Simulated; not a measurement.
# What PBE and B3LYP cost for C5H4Cl4Ti

C5H4Cl4Ti has 14 atoms, and is taken here with a charge of +1 and with spin multiplicity 2. A run at the B3LYP-D4/def2-TZVP level (372 basis functions) finished in 72 s, on 4 threads of an Intel Xeon at 2.5 GHz, building on an earlier run. Every run below took under five minutes.

Neighbour distances include: Ti–Cl 2.21 Å, Ti–C 2.35 to 2.38 Å, C–Cl 1.71 Å, C–C 1.42 Å. Single points, computed with an electronic-structure code. Settings: def2-TZVP (372 functions); unrestricted; no search from other starts. Hardware for each run: 4 threads of an Intel Xeon at 2.5 GHz.
- PBE-D4 (started from an earlier run): 36 s; energy −2882.05211 hartree
- B3LYP-D4 (started from an earlier run): 72 s; energy −2883.32007 hartree
- PBE0-D4: 1.7 min; energy −2882.20061 hartree

No ratio to PBE-D4 is drawn for B3LYP-D4 or PBE0-D4, because of different settings or a start from an earlier run.

The B3LYP-D4 run was launched with `dft run in.yaml --threads 4 --pin off --events-out ev --progress --plain --max-ram 6963MiB`.

Each time is the wall time of a single run on a shared host, where other jobs can slow it. The times of the program are those of a development build of December 2026. Results belong to these settings; their convergence is not shown here.
